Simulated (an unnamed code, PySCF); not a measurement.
# How long does CCSD(T) take for C2H7ClOSi2?

C2H7ClOSi2 (SMILES C=C[SiH2]O[SiH2]Cl) has 13 atoms, and is taken here as neutral and with spin multiplicity 1. A run at the CCSD(T)/def2-SVP level (131 basis functions) finished in 12 s in the unnamed code, on 4 threads of an Arm Neoverse V1.

Neighbour distances include: Si–Cl 2.08 Å, Si–O 1.64 to 1.67 Å, Si–C 1.87 Å, C–C 1.34 Å. Single points, computed with the unnamed code. Hardware for each run: 4 threads of an Arm Neoverse V1.
- MP2 (def2-TZVPP, 317 functions; 18 frozen orbitals): 7.2 s; energy −1193.26288 hartree, correlation energy −0.98484 hartree
- CCSD(T) (def2-SVP, 131 functions; 18 frozen orbitals): 12 s; energy −1192.58272 hartree, correlation energy −0.86010 hartree

No ratio is drawn from the two times, since the runs differ in settings.

Another geometry was used too. Neighbour distances include: Si–Cl 2.00 Å, Si–O 1.61 to 1.63 Å, Si–C 1.88 Å, C–C 1.32 Å. NMR calculation with field gradients, run with PySCF 2.14.0 (with in-house routines). Settings: pcSseg-1 (158 functions); density fitting; PBE0. Result: mean C shielding 45.1 ppm, mean H shielding 25.86 ppm, HOMO–LUMO gap 7.68 eV.

Another geometry was used too. Neighbour distances include: Si–Cl 2.01 Å, Si–O 1.61 to 1.63 Å, Si–C 1.88 Å, C–C 1.32 Å. Single point, computed with the unnamed code. Settings: def2-SVP (131 functions); no search from other starts. r²SCAN-D4 took 1.8 s on 4 threads of an Arm Neoverse V1. Result: energy −1194.32261 hartree.

The CCSD(T)/def2-SVP run was launched with `dft run input.yaml --threads 4 --pin off --max-ram 7830MiB --events-out events.jsonl --progress --plain --runs-dir runs`.

Each time is the wall time of a single run on a host shared with other jobs, which makes it rough. The times of the unnamed code are those of a development build of December 2026. Unless noted, its times include a search for a lower state from other starts. Results belong to these settings; their convergence is not shown here.
